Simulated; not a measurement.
# HfGe40H24O8Cl4: results and run times by method

The system is a slab of composition HfGe40H24O8Cl4. A run at the HSE06-D3(BJ) level (77 atoms, 1×1×1 k mesh) finished in 16 s, on one NVIDIA H100 GPU and 4 threads of an AMD EPYC 7R13 (Zen 3). Every run below took under a minute.

Cell: 77 atoms, edges of 11.316, 11.316 and 24.327 Å, angles of 90°. Single points, computed with an electronic-structure code. Settings: a 1×1×1 k mesh; no spin polarisation. Hardware for each run: one NVIDIA H100 GPU and 4 threads of an AMD EPYC 7R13 (Zen 3).
- PBE-D3(BJ) (plane waves to 420 eV with PAW; also forces): 3.6 s; gap 1.23 eV, largest force 0.292 eV/Å
- r²SCAN+rVV10 (plane waves to 500 eV with PAW; also forces): 11 s; gap 1.49 eV, largest force 0.589 eV/Å
- HSE06-D3(BJ) (plane waves to 420 eV with PAW): 16 s; gap 1.96 eV

No ratio to PBE-D3(BJ) is drawn for r²SCAN+rVV10 or HSE06-D3(BJ), since the runs differ in settings. The gap is 0.73 eV wider with HSE06-D3(BJ) than with PBE-D3(BJ).

Each time is the wall time of a single run on a host shared with other jobs, which makes it rough. Other jobs may have used the GPU too. The times of the program are those of a development build of December 2026. Gaps lie between the cell's highest filled and lowest empty level on the k mesh. The results hold for the settings shown, and need not be converged.
